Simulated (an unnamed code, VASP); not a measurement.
# How long does HSE06 take for Mg3Ge?

The system is a crystal of composition Mg3Ge. A run at the HSE06 level (4 atoms, 3×3×3 k mesh) took 5.0 min in VASP, with 1 MPI rank on an AMD EPYC 7R13 (Zen 3).

Cell: 4 atoms, space group Fm-3m, edges of 4.908 Å, angles of 60°, 20.90 Å³ per atom. Single point, computed with VASP 6.6.1. Settings: plane waves to 520 eV with PAW (Ge_d, Mg); a 3×3×3 k mesh; no spin polarisation. HSE06 took 5.0 min with 1 MPI rank on an AMD EPYC 7R13 (Zen 3). Result: gap 0.47 eV, pressure −0.3 GPa.

The time of HSE06 includes a first step with PBE, which took 9.4 s.

The starting cell is the same as above. Relaxation of cell and atoms, run with the unnamed code. Settings: plane waves to 420 eV with PAW; a 5×5×5 k mesh; no spin polarisation; PBE. Result: relaxed volume 21.12 Å³/atom, no gap.

Each step of the HSE06 run was launched with `mpirun -np 1 vasp_std > vasp.out`.

Times are wall-clock times, each measured once on a host shared with other jobs, which makes it rough. The unnamed code was a development build of December 2026. Gaps are read on the k mesh, which can miss the band edges. The results hold for the settings shown, and need not be converged.
